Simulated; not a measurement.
# CHMgSi at 3 levels of theory: results, times and hardware

CHMgSi (SMILES [CH]1=[Si][Mg]1) has 4 atoms, and is taken here as neutral and with spin multiplicity 2. A run at the CCSD(T)/def2-TZVPP level (119 basis functions) needed 33 s, on 1 thread of an Arm Neoverse V2.

Neighbour distances: Mg–Si 2.88 Å, Si–C 1.69 Å, Mg–C 2.21 Å, C–H 1.10 Å. Single points, computed with an electronic-structure code. Settings: unrestricted. Each run used 1 thread of an Arm Neoverse V2.
- PBE0 (def2-TZVPD, 124 functions; also forces): 6.3 s; energy −527.92820 hartree, dipole 1.65 D
- CCSD(T) (def2-TZVPP, 119 functions; 7 frozen orbitals): 33 s; energy −527.41422 hartree, correlation energy −0.48873 hartree

No cost ratio is given, since the runs differ in settings. ⟨S²⟩ of the unrestricted determinant reaches 0.97, against 0.75 for a pure spin state.

Another geometry was used too. Neighbour distances: Mg–Si 2.58 Å, Si–C 1.73 Å, Mg–C 2.28 Å, C–H 1.09 Å. Single point, run with an electronic-structure code. Settings: def2-SVP (55 functions); unrestricted; no search from other starts. r²SCAN-D4 took 3.0 s on 1 thread of an Arm Neoverse V2. Result: energy −527.89955 hartree.

The CCSD(T)/def2-TZVPP run was launched with `dft run input.yaml --threads 1 --pin off --max-ram 2610MiB --events-out events.jsonl --progress --plain --runs-dir runs`.

Times are wall-clock times, each measured once on a shared host, where other jobs can slow it. The program was a development build of December 2026, and later builds may differ in speed. Unless noted, its times include a search for a lower state from other starts. Results belong to these settings; their convergence is not shown here.
